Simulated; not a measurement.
# Mo3N3 at 5 levels of theory: results, times and hardware

Mo3N3 has 6 atoms, and is taken here as neutral and with spin multiplicity 2. A run at the PBE-QIDH/def2-TZVP level (213 basis functions) finished in 23 s, on 4 threads of an Arm Neoverse V1, building on an earlier run. Every run below took under a minute.

Neighbour distances: Mo–Mo 2.23 to 2.72 Å, Mo–N 1.81 to 2.06 Å, N–N 1.13 Å. Single points, run with an electronic-structure code. Settings: def2-TZVP (213 functions); unrestricted; no search from other starts; core potential; started from an earlier run. Each one ran with 4 threads of an Arm Neoverse V1.

| Method | Energy (hartree) | Dipole (D) | Wall time | Notes |
| --- | --- | --- | --- | --- |
| LDA | −367.33824 | – | 4.4 s |  |
| PBE-D4 | −368.90061 | 3.69 | 9.5 s | also forces |
| r²SCAN-D4 | −368.97011 | – | 20 s |  |
| PBE0-D4 | −368.69893 | – | 18 s |  |
| PBE-QIDH | −368.35848 | – | 23 s | 3 frozen orbitals |

No ratio to PBE-D4 is drawn for r²SCAN-D4, PBE0-D4 or PBE-QIDH, since the runs differ in settings. ⟨S²⟩ of the unrestricted determinant reaches 4.38, against 0.75 for a pure spin state.

The PBE-QIDH run was launched with `dft run in.yaml --threads 4 --pin off --events-out ev --progress --plain --max-ram 4787MiB`.

Times are wall-clock times, each measured once on a host shared with other jobs, which makes it rough. The times of the program are those of a development build of December 2026. The results hold for the settings shown, and need not be converged.
